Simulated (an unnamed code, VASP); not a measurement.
How long does r²SCAN take for Na3OBr?

The system is a crystal of composition Na3OBr. A relaxation of cell and atoms at the r²SCAN+rVV10 level (10 atoms, 6×6×6 k mesh) took 2.4 min in the unnamed code, on 4 threads of an Intel Xeon at 2.5 GHz (Skylake/Cascade Lake).

Starting cell: 10 atoms, space group Pm-3m, edges of 6.422 Å, angles of 120°, 90° and 120°, 18.73 Å³ per atom. Relaxation of cell and atoms, run with the unnamed code. Further output: fields on a grid. Settings: plane waves to 500 eV with PAW; a 6×6×6 k mesh; no spin polarisation. r²SCAN+rVV10 took 2.4 min on 4 threads of an Intel Xeon at 2.5 GHz (Skylake/Cascade Lake). Result: relaxed volume 18.36 Å³/atom, gap 2.61 eV.

The cell is the same as at the start above. Single point with forces and stress, run with VASP 6.6.1. Settings: plane waves to 600 eV with PAW (Br, Na_pv, O); a 6×6×6 k mesh; no spin polarisation; PBEsol with 1 MPI rank on an AMD EPYC (Zen 5). Result: gap 1.92 eV, pressure 0.1 GPa, largest force 0.005 eV/Å.

The r²SCAN+rVV10 run was launched with:
    dft run input.yaml --threads 4 --pin off --max-ram 4608MiB --backend cpu --events-out ev --progress --plain --runs-dir out

Times are wall-clock times, each measured once on a host shared with other jobs, which makes it rough. The unnamed code was a development build of December 2026, and later builds may differ in speed. Gaps are read on the k mesh, which can miss the band edges. The results hold for the settings shown, and need not be converged.
